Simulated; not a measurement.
# Timings for C2H4FNaSi: HF and r²SCAN

C2H4FNaSi has 9 atoms, and is taken here as neutral and with spin multiplicity 1. A run at the r²SCAN-D4/def2-SVP level (95 basis functions) finished in 2.1 s, on 2 threads of an Intel Xeon at 2.7 GHz. Every run below took under ten seconds.

Neighbour distances include: Na–Si 2.88 Å, Si–F 1.75 Å, Si–C 1.77 to 1.82 Å, Na–F 2.07 Å. Single points, run with an electronic-structure code. Each one ran with 2 threads of an Intel Xeon at 2.7 GHz.

| Method | Basis | Energy (hartree) | Wall time | Notes |
| --- | --- | --- | --- | --- |
| r²SCAN-D4 | def2-SVP (95 functions) | −629.81740 | 2.1 s | no search from other starts |
| HF | STO-3G (37 functions) | −620.53036 | 0.24 s |  |

No cost ratio is given, since the runs differ in settings.

The r²SCAN-D4/def2-SVP run was launched with `dft run input.yaml --threads 2 --pin off --max-ram 4350MiB --events-out events.jsonl --progress --plain --runs-dir runs`.

Times are wall-clock times, each measured once on a shared host, where other jobs can slow it. The times of the program are those of a development build of December 2026. Unless noted, its times include a search for a lower state from other starts. The results hold for the settings shown, and need not be converged.
